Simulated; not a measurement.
Si2H8: results and run times by method

Si2H8 (SMILES [SiH4].[SiH4]) has 10 atoms, and is taken here as neutral and with spin multiplicity 1. A run at the CCSD(T)/def2-TZVPPD level (232 basis functions) finished in 42 s, on 2 threads of an Arm Neoverse V2. Every run below took under a minute.

Neighbour distances: Si–H 1.48 to 1.49 Å. No bond of normal length joins SiH4 and SiH4, which come within 3.08 Å. Single points, run with an electronic-structure code. Hardware for each run: 2 threads of an Arm Neoverse V2.

Method     Basis                        Energy (hartree)  Correlation energy (hartree)  HOMO–LUMO gap (eV)  Wall time  Notes
BLYP-D4    def2-TZVPPD (232 functions)  −583.75914        –                             –                   2.4 s
PBE-D4     def2-TZVPPD (232 functions)  −583.44897        –                             –                   1.9 s
B97M-V     def2-TZVPPD (232 functions)  −583.62401        –                             –                   8.0 s
r²SCAN-D4  def2-TZVPPD (232 functions)  −583.71074        –                             –                   3.6 s
B3LYP-D4   def2-TZVPPD (232 functions)  −583.84133        –                             –                   2.7 s
HSE06-D4   def2-TZVPPD (232 functions)  −583.50284        –                             –                   2.5 s
PBE0-D4    def2-TZVPPD (232 functions)  −583.51792        –                             9.78                2.7 s
B2PLYP     def2-TZVPPD (232 functions)  −583.52012        –                             –                   4.5 s      10 frozen orbitals
MP2        def2-QZVPPD (416 functions)  −582.84358        −0.30940                      –                   15 s       10 frozen orbitals
CCSD(T)    def2-TZVPPD (232 functions)  −582.87410        −0.35851                      –                   42 s       10 frozen orbitals

At the same numerical settings on the same kind of machine, PBE0-D4/def2-TZVPPD took about 1.5 times as long as PBE-D4/def2-TZVPPD, B2PLYP/def2-TZVPPD about 2.4 times and CCSD(T)/def2-TZVPPD about 22 times. No ratio to PBE-D4/def2-TZVPPD is drawn for MP2/def2-QZVPPD, since the runs differ in settings.

The CCSD(T)/def2-TZVPPD run was launched with:
    dft run in.yaml --threads 2 --pin off --events-out ev --progress --plain --max-ram 5222MiB

Each time is the wall time of a single run on a shared host, where other jobs can slow it. The program was a development build of December 2026, and later builds may differ in speed. Unless noted, its times include a search for a lower state from other starts. The results hold for the settings shown, and need not be converged.
